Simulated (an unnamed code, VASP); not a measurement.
Timings for Si24NHO47: PBE, HSE06 and more

The system is a supercell of composition Si24NHO47 with a charge of +1 per cell. A run at the HSE06 level (73 atoms, 1×1×1 k mesh) finished in 84 s in the unnamed code, on 8 threads of an AMD EPYC 9R45 (Zen 5), building on an earlier run.

Cell: 73 atoms, edges of 10.042, 10.042 and 11.019 Å, angles of 90°, 90° and 120°, 13.18 Å³ per atom. Single points with forces, run with the unnamed code. Settings: spin-polarised; total moment held. Hardware for each run: 8 threads of an AMD EPYC 9R45 (Zen 5).

Method  Basis                         k mesh         Gap (eV)  Largest force (eV/Å)  Net moment (μB)  Wall time  Notes
PBE     PAW (an earlier set), 420 eV  2×2×2 shifted  0.33      0.097                 1.00             45 s       started from an earlier run; also populations, field gradients and analysis of states
r²SCAN  PAW (an earlier set), 500 eV  1×1×1          0.79      0.922                 1.00             13 s
HSE06   PAW (an earlier set), 420 eV  1×1×1          1.90      1.567                 1.00             84 s       started from an earlier run; also populations, field gradients and analysis of states

No ratio to PBE is drawn for r²SCAN or HSE06, since the runs differ in settings.

The cell is the same as above. Single point with forces, stress and populations, computed with VASP 6.6.1. Settings: plane waves to 580 eV with PAW (H, N, O, Si); a 1×1×1 k mesh; spin-polarised; total moment held. r²SCAN result: largest force 0.894 eV/Å, net moment 1.00 μB.

The forces show that the atoms are well away from equilibrium.

The HSE06 run was launched with:
    dft run input.yaml --threads 8 --pin off --max-ram 19783MiB --backend cpu --events-out ev --progress --plain --runs-dir out

Each time is the wall time of a single run on a host shared with other jobs, which makes it rough. The unnamed code was a development build of December 2026, and later builds may differ in speed. With spin, its times can include a search for a lower state. Gaps lie between the cell's highest filled and lowest empty level on the k mesh. The 1×1×1 mesh is coarse, and a denser one would cost more. Results belong to these settings; their convergence is not shown here.
